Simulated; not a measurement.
# What BLYP and CCSD(T) cost for CH6AlBO

CH6AlBO (SMILES BO[CH2][AlH2]) has 10 atoms, and is taken here as neutral and with spin multiplicity 1. A run at the CCSD(T)/def2-TZVPP level (219 basis functions) finished in 76 s, on 2 threads of an Intel Xeon Platinum 8259CL (Cascade Lake). Every run below took under five minutes.

Neighbour distances include: Al–C 1.98 Å, C–O 1.43 Å, B–O 1.34 Å, Al–H 1.58 to 1.59 Å. Single points, computed with an electronic-structure code. Each run used 2 threads of an Intel Xeon Platinum 8259CL (Cascade Lake).

| Method | Basis | Energy (hartree) | Correlation energy (hartree) | HOMO–LUMO gap (eV) | Dipole (D) | Wall time | Notes |
| --- | --- | --- | --- | --- | --- | --- | --- |
| BLYP-D4 | def2-TZVPP (219 functions) | −384.23830 | – | 4.04 | – | 2.5 s |  |
| revPBE-D4 | def2-TZVPP (219 functions) | −384.18921 | – | 4.11 | – | 2.7 s |  |
| B97M-V | def2-TZVPP (219 functions) | −384.20659 | – | 4.49 | – | 9.0 s |  |
| r²SCAN-D4 | def2-TZVPP (219 functions) | −384.16039 | – | 4.63 | 1.55 | 6.0 s | also forces |
| HSE06-D4 | def2-TZVPP (219 functions) | −383.97411 | – | 5.33 | – | 7.5 s |  |
| LC-ωPBE | def2-TZVPP (219 functions) | −384.09753 | – | 10.87 | – | 4.8 s |  |
| PBE0-D4 | def2-TZVPP (219 functions) | −383.98866 | – | 6.10 | – | 4.0 s |  |
| B2PLYP | def2-TZVPP (219 functions) | −384.04046 | – | – | – | 6.5 s | 8 frozen orbitals |
| MP2 | def2-QZVPP (421 functions) | −383.53839 | −0.63526 | – | – | 24 s | 8 frozen orbitals |
| RPA@PBE | def2-TZVPP (219 functions) | −383.87032 | −1.02964 | – | – | 6.0 s | 8 frozen orbitals |
| CCSD(T) | def2-TZVPP (219 functions) | −383.54617 | −0.65731 | – | – | 76 s | 8 frozen orbitals |

At the same numerical settings on the same kind of machine, B2PLYP/def2-TZVPP took about 2.6 times as long as BLYP-D4/def2-TZVPP, RPA@PBE/def2-TZVPP about 2.4 times and CCSD(T)/def2-TZVPP about 31 times. No ratio to BLYP-D4/def2-TZVPP is drawn for r²SCAN-D4/def2-TZVPP or MP2/def2-QZVPP, since the runs differ in settings.

The CCSD(T)/def2-TZVPP run was launched with `dft run in.yaml --threads 2 --pin off --events-out ev --progress --plain --max-ram 4352MiB`.

Each time is the wall time of a single run on a shared host, where other jobs can slow it. The program was a development build of December 2026, and later builds may differ in speed. Unless noted, its times include a search for a lower state from other starts. The results hold for the settings shown, and need not be converged.
